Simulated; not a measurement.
How long does HSE06 take for W17S37?

The system is a supercell of composition W17S37 with a charge of +1 per cell. A run at the HSE06 level (54 atoms, 1×1×1 shifted k mesh) finished in 11 min, on 8 threads of an Arm Neoverse V1, building on an earlier run.

Cell: 54 atoms, edges of 9.381, 9.381 and 12.165 Å, angles of 90°, 90° and 120°, 17.17 Å³ per atom. Single points with forces, run with an electronic-structure code. Settings: a 1×1×1 shifted k mesh; spin-polarised; total moment held. Each run used 8 threads of an Arm Neoverse V1.

Method  Basis                         Gap (eV)  Largest force (eV/Å)  Net moment (μB)  Wall time  Notes
PBE     PAW (an earlier set), 550 eV  0.10      0.025                 1.00             41 s
r²SCAN  PAW (an earlier set), 500 eV  0.18      0.348                 1.00             80 s
HSE06   PAW (an earlier set), 420 eV  –         0.608                 –                11 min     started from an earlier run; also populations, field gradients and analysis of states

No ratio to PBE is drawn for r²SCAN or HSE06, since the runs differ in settings. At one k point in this cell, the results of HSE06 may be off.

The HSE06 run was launched with:
    dft run input.yaml --threads 8 --pin off --max-ram 18841MiB --backend cpu --events-out ev --progress --plain --runs-dir out

Each time is the wall time of a single run on a shared host, where other jobs can slow it. The program was a development build of December 2026, and later builds may differ in speed. With spin, its times can include a search for a lower state. Gaps lie between the cell's highest filled and lowest empty level on the k mesh. The 1×1×1 mesh is coarse, and a denser one would cost more. Results belong to these settings; their convergence is not shown here.
